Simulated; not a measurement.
What r²SCAN and PBE0 cost for C3H6Au

C3H6Au has 10 atoms, and is taken here with a charge of +1 and with spin multiplicity 3, which need not be its ground state. A run at the PBE0/def2-TZVPD level (208 basis functions) finished in 16 s, on 2 threads of an Intel Xeon at 2.7 GHz.

Neighbour distances: Au–C 2.13 to 2.25 Å, C–C 1.41 to 1.48 Å, C–H 1.10 to 1.11 Å. Single point, run with an electronic-structure code. Settings: def2-TZVPD (208 functions); unrestricted; core potential. PBE0 took 16 s on 2 threads of an Intel Xeon at 2.7 GHz. Result: energy −253.15568 hartree.

Another geometry was used too. Neighbour distances: Au–C 2.09 to 2.25 Å, C–C 1.40 to 1.48 Å, C–H 1.08 to 1.09 Å. Single point, computed with an electronic-structure code. Settings: def2-SVP (104 functions); unrestricted; no search from other starts; core potential. r²SCAN-D4 took 3.6 s on 2 threads of an Intel Xeon at 2.7 GHz. Result: energy −253.14973 hartree.

The PBE0/def2-TZVPD run was launched with:
    dft run input.yaml --threads 2 --pin off --max-ram 4350MiB --events-out events.jsonl --progress --plain --runs-dir runs

Times are wall-clock times, each measured once on a host shared with other jobs, which makes it rough. The program was a development build of December 2026, and later builds may differ in speed. Unless noted, its times include a search for a lower state from other starts. The results hold for the settings shown, and need not be converged.
